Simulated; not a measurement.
# CH5AlBO: results and run times by method

CH5AlBO (SMILES B[O][Al+][CH3]) has 9 atoms, and is taken here with a charge of +1 and with spin multiplicity 1. A run at the CCSD(T)/def2-TZVP level (160 basis functions) took 12 s, on 2 threads of an Intel Xeon Platinum 8559C (Emerald Rapids). Every run below took under a minute.

Neighbour distances include: Al–O 1.63 Å, Al–C 1.96 Å, B–O 1.38 Å, C–H 1.10 Å. Single points, run with an electronic-structure code. Each run used 2 threads of an Intel Xeon Platinum 8559C (Emerald Rapids).

| Method | Basis | Energy (hartree) | Wall time | Notes |
| --- | --- | --- | --- | --- |
| r²SCAN-D4 | def2-SVP (85 functions) | −383.11615 | 0.62 s | no search from other starts |
| HF | STO-3G (29 functions) | −377.48351 | 0.10 s |  |

No cost ratio is given, since the runs differ in settings.

Another geometry was used too. Neighbour distances include: Al–O 1.64 Å, Al–C 1.90 Å, B–O 1.38 Å, C–H 1.10 Å. Single point, run with an electronic-structure code. Settings: def2-TZVP (160 functions). CCSD(T) (8 frozen orbitals) took 12 s on 2 threads of an Intel Xeon Platinum 8559C (Emerald Rapids). Result: energy −382.74438 hartree, correlation energy −0.60104 hartree.

The CCSD(T)/def2-TZVP run was launched with `dft run input.yaml --threads 2 --pin off --max-ram 4350MiB --events-out events.jsonl --progress --plain --runs-dir runs`.

Each time is the wall time of a single run on a host shared with other jobs, which makes it rough. The program was a development build of December 2026, and later builds may differ in speed. Unless noted, its times include a search for a lower state from other starts. The results hold for the settings shown, and need not be converged.
